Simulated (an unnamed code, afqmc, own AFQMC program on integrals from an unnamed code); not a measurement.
# TiH2O2I: results and run times by method

TiH2O2I has 6 atoms, and is taken here as neutral and with spin multiplicity 4, which need not be its ground state. A run at the CCSD(T)/def2-QZVPP level (349 basis functions) needed 2.0 min in the unnamed code, on one NVIDIA H100 GPU and 1 thread of an AMD EPYC 7R13 (Zen 3).

Neighbour distances: Ti–I 2.85 Å, Ti–O 1.79 to 1.98 Å, O–H 0.96 Å. Single points, run with the unnamed code. Settings: unrestricted; core potential. Each one ran with one NVIDIA H100 GPU and 1 thread of an AMD EPYC 7R13 (Zen 3).

| Method | Basis | Energy (hartree) | Correlation energy (hartree) | Wall time | Notes |
| --- | --- | --- | --- | --- | --- |
| PBE | def2-TZVP (169 functions) | −1298.55752 | – | 21 s |  |
| r²SCAN | def2-TZVP (169 functions) | −1298.96398 | – | 17 s |  |
| B3LYP | def2-TZVP (169 functions) | −1299.06178 | – | 18 s |  |
| PBE0 | def2-TZVP (169 functions) | −1298.59621 | – | 18 s |  |
| ωB97M-V | def2-TZVP (169 functions) | −1298.82145 | – | 26 s |  |
| B2PLYP | def2-TZVP (169 functions) | −1298.31896 | – | 19 s | 20 frozen orbitals |
| CCSD(T) | def2-TZVPP (204 functions) | −1296.89033 | −0.75541 | 20 s | 20 frozen orbitals |
| CCSD(T) | def2-QZVPP (349 functions) | −1296.97692 | −0.81777 | 2.0 min | 20 frozen orbitals |

No ratio to PBE/def2-TZVP is drawn for the higher levels, because of different settings or searches for a lower state.

The geometry is the same as above. Single point, computed with afqmc (an in-house AFQMC program). Settings: def2-SVP (95 functions); unrestricted; 25 correlated electrons; integrals made beforehand. AFQMC/CISD (phaseless, with the CISD trial state; statistical error 0.32 millihartree) result: energy −1296.39423 hartree.

The CCSD(T)/def2-QZVPP run was launched with `dft run in.yaml --threads 1 --pin off --events-out ev --progress --plain --max-ram 24576MiB --backend cuda --devices 0, --max-vram 18GiB`.

Times are wall-clock times, each measured once on a shared host, where other jobs can slow it. Other jobs may have used the GPU too. The unnamed code was a development build of December 2026, and later builds may differ in speed. Unless noted, its times include a search for a lower state from other starts. Results belong to these settings; their convergence is not shown here.
